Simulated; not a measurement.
# The cost of calculations on C4H8Ge

C4H8Ge (SMILES C#C[CH2][GeH2][CH3]) has 13 atoms, and is taken here as neutral and with spin multiplicity 1. A run at the r²SCAN-D4/def2-SVP level (128 basis functions) finished in 2.2 s, on 2 threads of an Intel Xeon at 2.7 GHz.

Neighbour distances: Ge–C 1.97 to 1.99 Å, C–C 1.20 to 1.44 Å, Ge–H 1.51 Å, C–H 1.05 to 1.09 Å. Single points, run with an electronic-structure code. Each run used 2 threads of an Intel Xeon at 2.7 GHz.

| Method | Basis | Energy (hartree) | Wall time | Notes |
| --- | --- | --- | --- | --- |
| r²SCAN-D4 | def2-SVP (128 functions) | −2233.68684 | 2.2 s | no search from other starts |
| HF | STO-3G (46 functions) | −2205.98123 | 0.41 s |  |

No ratio is drawn from the two times, since the runs differ in settings.

The r²SCAN-D4/def2-SVP run was launched with `dft run input.yaml --threads 2 --pin off --max-ram 4350MiB --events-out events.jsonl --progress --plain --runs-dir runs`.

Each time is the wall time of a single run on a shared host, where other jobs can slow it. The program was a development build of December 2026, and later builds may differ in speed. Unless noted, its times include a search for a lower state from other starts. The results hold for the settings shown, and need not be converged.
